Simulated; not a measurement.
# The cost of calculations on GeSiPH

GeSiPH has 4 atoms, and is taken here with a charge of +1 and with spin multiplicity 4, which need not be its ground state. A run at the CCSDT(Q)/cc-pVDZ level (68 basis functions) took 5.4 min, on 1 thread of an Intel Xeon at 2.5 GHz. Every run below took under ten minutes.

Neighbour distances: Ge–Si 2.29 Å, Si–P 2.08 Å, P–H 1.44 Å. Single points, computed with an electronic-structure code. Settings: cc-pVDZ (68 functions). Each one ran with 1 thread of an Intel Xeon at 2.5 GHz.

| Method | Energy (hartree) | Correlation energy (hartree) | Wall time | Notes |
| --- | --- | --- | --- | --- |
| PBE | −2707.41934 | – | 10 s | unrestricted |
| r²SCAN | −2707.96703 | – | 18 s | unrestricted |
| HF | −2705.25078 | – | 62 s | unrestricted |
| B3LYP | −2708.11245 | – | 7.5 s | unrestricted |
| HSE06 | −2707.50983 | – | 14 s | unrestricted |
| PBE0 | −2707.52161 | – | 7.5 s | unrestricted |
| B2PLYP | −2707.35613 | – | 26 s | 24 frozen orbitals; unrestricted |
| MP2 | −2705.46756 | −0.22487 | 44 s | 24 frozen orbitals; restricted open-shell; also forces |
| RPA@PBE | −2705.64550 | −0.43186 | 11 s | 24 frozen orbitals; unrestricted |
| CCSD(T) | −2705.52262 | −0.27185 | 78 s | 24 frozen orbitals; unrestricted |
| CCSDT(Q) | −2705.52592 | −0.27513 | 5.4 min | 24 frozen orbitals; unrestricted |

No ratio to PBE is drawn for the higher levels, because of different settings or searches for a lower state. CCSDT(Q) lies 3.30 millihartree below CCSD(T). A busy host probably lengthened the run of HF.

The CCSDT(Q) run was launched with `dft run in.yaml --threads 1 --pin off --events-out ev --progress --plain --max-ram 2393MiB`.

Each time is the wall time of a single run on a host shared with other jobs, which makes it rough. The program was a development build of December 2026, and later builds may differ in speed. Unless noted, its times include a search for a lower state from other starts. Results belong to these settings; their convergence is not shown here.
